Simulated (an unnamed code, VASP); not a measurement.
Timings for Al12As12: PBEsol, HSE06 and more

The system is a slab of composition Al12As12. A run at the HSE06 level (24 atoms, 3×4×1 k mesh) finished in 34 s in the unnamed code, on one NVIDIA GB300 GPU and 8 threads of an Arm Neoverse V2.

Cell: 24 atoms, edges of 6.579, 4.004 and 31.494 Å, angles of 90°. Single points with forces, populations and analysis of states, computed with the unnamed code. Settings: a 3×4×1 k mesh; no spin polarisation. Each one ran with one NVIDIA GB300 GPU and 8 threads of an Arm Neoverse V2.

Method  Basis        Gap (eV)  Largest force (eV/Å)  Wall time
r²SCAN  PAW, 500 eV  1.84      0.226                 4.7 s
HSE06   PAW, 420 eV  2.15      0.154                 34 s

No cost ratio is given, since the runs differ in settings.

The cell is the same as above. Single points with forces and stress, run with VASP 6.6.1. Settings: no spin polarisation. Each run used 1 MPI rank on an AMD EPYC (Zen 5).

Method  Basis                 k mesh  Gap (eV)  Largest force (eV/Å)
PBEsol  PAW (Al, As), 400 eV  4×6×1   1.47      0.044
r²SCAN  PAW (Al, As), 440 eV  3×4×1   1.84      0.219

The HSE06 run was launched with:
    dft run in.yaml --threads 8 --pin off --max-ram 118750MiB --runs-dir r --events-out ev --progress --plain --backend cuda --devices 0,

Each time is the wall time of a single run on a shared host, where other jobs can slow it. Other jobs may have used the GPU too. The times of the unnamed code are those of a development build of December 2026. Gaps lie between the cell's highest filled and lowest empty level on the k mesh. Results belong to these settings; their convergence is not shown here.
